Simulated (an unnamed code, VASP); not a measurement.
Rb2ZrO3 at 2 levels of theory: results, times and hardware

The system is a crystal of composition Rb2ZrO3. A relaxation of cell and atoms at the r²SCAN+rVV10 level (6 atoms, 6×6×8 k mesh) finished in 3.7 min in the unnamed code, on 2 threads of an Arm Neoverse N1.

Starting cell: 6 atoms, space group Cmmm, edges of 7.611, 7.611 and 3.279 Å, angles of 90°, 90° and 145.3°, 18.04 Å³ per atom. Relaxation of cell and atoms, run with the unnamed code. Settings: plane waves to 500 eV with PAW; a 6×6×8 k mesh; no spin polarisation. r²SCAN+rVV10 took 3.7 min on 2 threads of an Arm Neoverse N1. Result: relaxed volume 17.68 Å³/atom, gap 2.50 eV.

The cell is the same as at the start above. Single point with forces, stress and fields on a grid, computed with VASP 6.6.1. Settings: plane waves to 600 eV with PAW (O, Rb_sv, Zr_sv); a 4×4×6 k mesh; no spin polarisation. PBEsol result: gap 2.02 eV, pressure 0.3 GPa, largest force 0.042 eV/Å.

The r²SCAN+rVV10 run was launched with:
    dft run input.yaml --threads 2 --pin off --max-ram 2211MiB --backend cpu --events-out ev --progress --plain --runs-dir out

Times are wall-clock times, each measured once on a shared host, where other jobs can slow it. The times of the unnamed code are those of a development build of December 2026. Gaps are read on the k mesh, which can miss the band edges. The results hold for the settings shown, and need not be converged.
